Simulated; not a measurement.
# How long does PBE0 take for CrO4?

CrO4 (SMILES [O]=[Cr](=[O])(=[O])[O-]) has 5 atoms, and is taken here with a charge of −1 and with spin multiplicity 2. A run at the PBE0-D4/def2-SVPD level (126 basis functions) finished in 17 s, on 4 threads of an Intel Xeon at 2.5 GHz (Skylake/Cascade Lake). Every run below took under five minutes.

Neighbour distances: Cr–O 1.59 to 1.68 Å. Single points, computed with an electronic-structure code. Settings: unrestricted. Each run used 4 threads of an Intel Xeon at 2.5 GHz (Skylake/Cascade Lake).

| Method | Basis | Energy (hartree) | Wall time | Notes |
| --- | --- | --- | --- | --- |
| LDA | def2-TZVPPD | −1341.33039 | 17 s |  |
| PBE-D4 | def2-TZVPPD | −1345.15303 | 29 s |  |
| r²SCAN-D4 | def2-TZVPPD | −1345.48245 | 41 s |  |
| B3LYP-D4 | def2-TZVPPD | −1345.62419 | 37 s |  |
| PBE0-D4 | def2-SVPD (126 functions) | −1344.54757 | 17 s |  |
| ωB97M-V | def2-TZVPPD | −1345.40735 | 2.0 min |  |
| B2PLYP | def2-TZVPPD | −1345.27688 | 2.8 min | 9 frozen orbitals |

No ratio to PBE-D4/def2-TZVPPD is drawn for the higher levels, because of different settings or searches for a lower state. ⟨S²⟩ of the unrestricted determinant reaches 1.23, against 0.75 for a pure spin state.

The PBE0-D4/def2-SVPD run was launched with `dft run input.yaml --threads 4 --pin off --max-ram 10240MiB --backend cpu --events-out ev --progress --plain --runs-dir out`.

Each time is the wall time of a single run on a host shared with other jobs, which makes it rough. The program was a development build of December 2026, and later builds may differ in speed. Unless noted, its times include a search for a lower state from other starts. The results hold for the settings shown, and need not be converged.
